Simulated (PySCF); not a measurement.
# C4ClFN2S: results and run times by method

C4ClFN2S (SMILES N#Cc1snc(F)c1Cl) has 9 atoms, and is taken here as neutral and with spin multiplicity 1. A run at the PBE0/def2-SVP level (134 basis functions) took 12 s in PySCF, on 1 thread of an Arm Neoverse N1.

Neighbour distances include: N–S 1.62 Å, C–Cl 1.71 Å, C–S 1.74 Å, C–F 1.32 Å. NMR calculation, computed with PySCF 2.14.0 (with in-house routines). Settings: pcSseg-1 (167 functions); density fitting; continuum solvent, benzene. ωB97X-D took 43 s on 1 thread of an Arm Neoverse N1. Result: mean C shielding 45.3 ppm, HOMO–LUMO gap 8.89 eV.

The geometry is the same as above. Single point, run with PySCF 2.14.0 (with in-house routines). Settings: def2-SVP (134 functions); density fitting; continuum solvent, benzene. PBE0 took 12 s on 1 thread of an Arm Neoverse N1. Result: energy −1218.89234 hartree, HOMO–LUMO gap 5.46 eV, dipole 1.37 D.

Each time is the wall time of a single run on a host shared with other jobs, which makes it rough. The results hold for the settings shown, and need not be converged.
